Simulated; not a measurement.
# Si2NH5: results and run times by method

Si2NH5 has 8 atoms, and is taken here as neutral and with spin multiplicity 1. A run at the CCSD(T)/def2-TZVP level (135 basis functions) finished in 16 s, on 1 thread of an Arm Neoverse V1.

Neighbour distances: Si–Si 2.26 Å, Si–N 1.71 Å, Si–H 1.50 to 1.65 Å, N–H 1.02 Å. Single points, computed with an electronic-structure code. Settings: def2-TZVP (135 functions). Each run used 1 thread of an Arm Neoverse V1.

| Method | Energy (hartree) | Correlation energy (hartree) | Wall time | Notes |
| --- | --- | --- | --- | --- |
| PBE | −636.38326 | – | 2.5 s |  |
| r²SCAN | −636.66320 | – | 5.7 s |  |
| HF | −635.21981 | – | 1.3 s |  |
| B3LYP | −636.79512 | – | 3.3 s |  |
| ωB97M-V | −636.67647 | – | 13 s |  |
| MP2 | −635.66185 | −0.44203 | 2.1 s | 11 frozen orbitals |
| CCSD(T) | −635.72641 | −0.50659 | 16 s | 11 frozen orbitals |

At the same numerical settings on the same kind of machine, ωB97M-V took about 5.1 times as long as PBE, and MP2 about 0.83 times. A ratio under one can come from fewer iterations or a quieter host. No ratio to PBE is drawn for r²SCAN or CCSD(T), since the runs differ in settings. MP2 gives 87 % of the correlation energy of CCSD(T).

The CCSD(T) run was launched with `dft run job.yaml --threads 1 --pin off --max-ram 3480MiB --events-out events.jsonl --progress --plain --runs-dir runs`.

Each time is the wall time of a single run on a host shared with other jobs, which makes it rough. The program was a development build of December 2026, and later builds may differ in speed. Unless noted, its times include a search for a lower state from other starts. Results belong to these settings; their convergence is not shown here.
